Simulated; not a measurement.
# CH2BN at 6 levels of theory: results, times and hardware

CH2BN has 5 atoms, and is taken here as neutral and with spin multiplicity 1. A run at the CCSD(T)/def2-TZVPP level (121 basis functions) took 4.4 s, on 2 threads of an Arm Neoverse V2. Every run below took under ten seconds.

Neighbour distances: B–N 1.27 Å, B–C 1.47 Å, N–H 1.00 Å, C–H 1.09 Å. Single points, computed with an electronic-structure code. Settings: def2-TZVPP (121 functions). Hardware for each run: 2 threads of an Arm Neoverse V2.

| Method | Energy (hartree) | Correlation energy (hartree) | HOMO–LUMO gap (eV) | Wall time | Notes |
| --- | --- | --- | --- | --- | --- |
| PBE-D4 | −118.65634 | – | – | 0.65 s |  |
| r²SCAN-D4 | −118.73675 | – | – | 1.4 s |  |
| B3LYP-D4 | −118.82547 | – | – | 0.70 s |  |
| PBE0-D4 | −118.65706 | – | 2.77 | 0.70 s |  |
| ωB97M-V | −118.76409 | – | – | 2.6 s |  |
| CCSD(T) | −118.54861 | −0.47335 | – | 4.4 s | 3 frozen orbitals |

At the same numerical settings on the same kind of machine, ωB97M-V took about 1.9 times as long as r²SCAN-D4, and CCSD(T) about 3.1 times. No ratio to r²SCAN-D4 is drawn for B3LYP-D4 or PBE0-D4, because of a very short run.

The CCSD(T) run was launched with `dft run in.yaml --threads 2 --pin off --events-out ev --progress --plain --max-ram 4352MiB`.

Each time is the wall time of a single run on a host shared with other jobs, which makes it rough. The program was a development build of December 2026, and later builds may differ in speed. Unless noted, its times include a search for a lower state from other starts. The results hold for the settings shown, and need not be converged.
